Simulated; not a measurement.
# Timings for C6H5F3OTi: PBE, PBE0 and more

C6H5F3OTi has 16 atoms, and is taken here with a charge of +1 and with spin multiplicity 2. A run at the PBE0-D4/def2-TZVP level (385 basis functions) finished in 80 s, on 4 threads of an Arm Neoverse V1. Every run below took under five minutes.

Neighbour distances include: Ti–F 1.76 Å, Ti–O 1.78 Å, C–O 1.36 Å, C–C 1.40 to 1.41 Å. Single points, run with an electronic-structure code. Settings: def2-TZVP (385 functions); unrestricted; no search from other starts. Hardware for each run: 4 threads of an Arm Neoverse V1.

| Method | Energy (hartree) | Wall time | Notes |
| --- | --- | --- | --- |
| PBE-D4 | −1455.24363 | 18 s | started from an earlier run |
| PBE0-D4 | −1455.24197 | 80 s |  |
| r²SCAN0-D4 | −1455.64721 | 3.1 min | started from an earlier run |

No ratio to PBE-D4 is drawn for PBE0-D4 or r²SCAN0-D4, because of different settings or a start from an earlier run.

The PBE0-D4 run was launched with `dft run in.yaml --threads 4 --pin off --events-out ev --progress --plain --max-ram 6963MiB`.

Times are wall-clock times, each measured once on a host shared with other jobs, which makes it rough. The times of the program are those of a development build of December 2026. Results belong to these settings; their convergence is not shown here.
